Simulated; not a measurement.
The cost of calculations on C6H18MoN4

C6H18MoN4 (SMILES C[N]=[Mo](=[N]C)([N](C)C)[N](C)C) has 29 atoms, and is taken here as neutral and with spin multiplicity 1. A run at the CCSD(T)/def2-TZVPP level (618 basis functions) took 2.1 min, on one NVIDIA H100 GPU and 11 threads of an AMD EPYC 7R13 (Zen 3). Every run below took under five minutes.

Neighbour distances: Mo–N 1.74 to 1.97 Å, C–N 1.42 to 1.44 Å, C–H 1.09 to 1.10 Å. Single points, run with an electronic-structure code. Settings: core potential. Hardware for each run: one NVIDIA H100 GPU and 11 threads of an AMD EPYC 7R13 (Zen 3).

Method     Basis                        Energy (hartree)  Correlation energy (hartree)  HOMO–LUMO gap (eV)  Dipole (D)  Wall time  Notes
LDA        def2-TZVPP (618 functions)   −522.80526        –                             3.15                –           3.3 s
BLYP-D4    def2-TZVPP (618 functions)   −526.78694        –                             3.19                –           4.9 s
B97M-V     def2-TZVPP (618 functions)   −526.91458        –                             3.59                –           7.5 s
r²SCAN-D4  def2-TZVPP (618 functions)   −526.72177        –                             3.48                0.26        4.6 s      also forces
BHLYP-D4   def2-TZVPP (618 functions)   −526.52314        –                             7.08                –           3.2 s
HSE06-D4   def2-TZVPP (618 functions)   −526.36308        –                             4.33                –           3.6 s
PBE0-D4    def2-TZVPP (618 functions)   −526.39074        –                             5.10                –           3.8 s
B2PLYP     def2-TZVPP (618 functions)   −526.46244        –                             –                   –           5.5 s      10 frozen orbitals
MP2        def2-QZVPP (1191 functions)  −525.89552        −2.71634                      –                   –           13 s       10 frozen orbitals
RPA@PBE    def2-TZVPP (618 functions)   −526.92044        −3.90706                      –                   –           7.0 s      10 frozen orbitals
CCSD(T)    def2-TZVPP (618 functions)   −525.82011        −2.66803                      –                   –           2.1 min    10 frozen orbitals

No ratio to LDA/def2-TZVPP is drawn for the higher levels, because of different settings or a GPU on a shared host.

The CCSD(T)/def2-TZVPP run was launched with:
    dft run in.yaml --threads 11 --pin off --events-out ev --progress --plain --max-ram 174080MiB --backend cuda --devices 0, --max-vram 75GiB

Times are wall-clock times, each measured once on a shared host, where other jobs can slow it. The times of the program are those of a development build of December 2026. Unless noted, its times include a search for a lower state from other starts. Results belong to these settings; their convergence is not shown here.
